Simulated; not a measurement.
SiPNHO at 3 levels of theory: results, times and hardware

SiPNHO (SMILES O[P-][N+]#[Si]) has 5 atoms, and is taken here as neutral and with spin multiplicity 2. A run at the CCSD(T)/def2-SVP level (69 basis functions) took 5.7 s, on 1 thread of an Arm Neoverse V2.

Neighbour distances: P–O 1.66 Å, P–N 1.61 Å, Si–N 1.61 Å, O–H 0.97 Å. Single points, computed with an electronic-structure code. Settings: unrestricted. Each run used 1 thread of an Arm Neoverse V2.

Method   Basis                       Energy (hartree)  Correlation energy (hartree)  Wall time  Notes
MP2      def2-TZVPP (160 functions)  −760.29454        −0.64747                      16 s       12 frozen orbitals
CCSD(T)  def2-SVP (69 functions)     −759.81800        −0.56574                      5.7 s      12 frozen orbitals

No cost ratio is given, since the runs differ in settings. ⟨S²⟩ of the unrestricted determinant reaches 0.94, against 0.75 for a pure spin state.

Another geometry was used too. Neighbour distances: P–O 1.69 Å, P–N 1.60 Å, Si–N 1.63 Å, O–H 0.96 Å. Single point, computed with an electronic-structure code. Settings: def2-SVP (69 functions); unrestricted; no search from other starts. r²SCAN-D4 took 3.0 s on 1 thread of an Arm Neoverse V2. Result: energy −760.98928 hartree.

The CCSD(T)/def2-SVP run was launched with:
    dft run input.yaml --threads 1 --pin off --max-ram 2610MiB --events-out events.jsonl --progress --plain --runs-dir runs

Each time is the wall time of a single run on a host shared with other jobs, which makes it rough. The program was a development build of December 2026, and later builds may differ in speed. Unless noted, its times include a search for a lower state from other starts. Results belong to these settings; their convergence is not shown here.
